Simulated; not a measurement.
# How long does CCSDT(Q) take for GeSiF?

GeSiF has 3 atoms, and is taken here as neutral and with spin multiplicity 4, which need not be its ground state. A run at the CCSDT(Q)/cc-pVDZ level (59 basis functions) needed 45 s, on 1 thread of an Arm Neoverse V2. Every run below took under a minute.

Neighbour distances: Ge–Si 2.40 Å, Si–F 1.61 Å. Single points, computed with an electronic-structure code. Hardware for each run: 1 thread of an Arm Neoverse V2.

| Method | Basis | Energy (hartree) | Correlation energy (hartree) | Wall time | Notes |
| --- | --- | --- | --- | --- | --- |
| PBE | cc-pVDZ (59 functions) | −2465.71797 | – | 3.1 s | unrestricted |
| r²SCAN | cc-pVDZ (59 functions) | −2466.18929 | – | 9.0 s | unrestricted |
| HF | cc-pVDZ (59 functions) | −2463.68917 | – | 1.8 s | unrestricted |
| B3LYP | cc-pVDZ (59 functions) | −2466.33007 | – | 2.3 s | unrestricted |
| HSE06 | cc-pVDZ (59 functions) | −2465.78219 | – | 2.6 s | unrestricted |
| PBE0 | cc-pVDZ (59 functions) | −2465.79101 | – | 2.4 s | unrestricted |
| B2PLYP | cc-pVDZ (59 functions) | −2465.65455 | – | 3.2 s | 20 frozen orbitals; unrestricted |
| MP2 | cc-pVDZ (59 functions) | −2464.00076 | −0.31159 | 1.6 s | 20 frozen orbitals; unrestricted |
| RPA@PBE | cc-pVDZ (59 functions) | −2464.16818 | −0.51743 | 5.5 s | 20 frozen orbitals; unrestricted |
| CCSD(T) | cc-pVDZ (59 functions) | −2464.03744 | −0.34827 | 6.5 s | 20 frozen orbitals; unrestricted |
| CCSD(T) | def2-mTZVP (77 functions) | −2464.11910 | −0.35489 | 16 s | 20 frozen orbitals; unrestricted; also forces |
| CCSDT | STO-3G (32 functions) | −2452.70645 | −0.09272 | 4.2 s | 20 frozen orbitals; restricted open-shell; scalar-relativistic |
| CCSDT(Q) | cc-pVDZ (59 functions) | −2464.03997 | −0.35080 | 45 s | 20 frozen orbitals; unrestricted |

No ratio to PBE/cc-pVDZ is drawn for the higher levels, because of different settings or searches for a lower state. CCSDT(Q)/cc-pVDZ lies 2.53 millihartree below CCSD(T)/cc-pVDZ.

The CCSDT(Q)/cc-pVDZ run was launched with `dft run in.yaml --threads 1 --pin off --events-out ev --progress --plain --max-ram 2393MiB`.

Times are wall-clock times, each measured once on a host shared with other jobs, which makes it rough. The program was a development build of December 2026, and later builds may differ in speed. Unless noted, its times include a search for a lower state from other starts. Results belong to these settings; their convergence is not shown here.
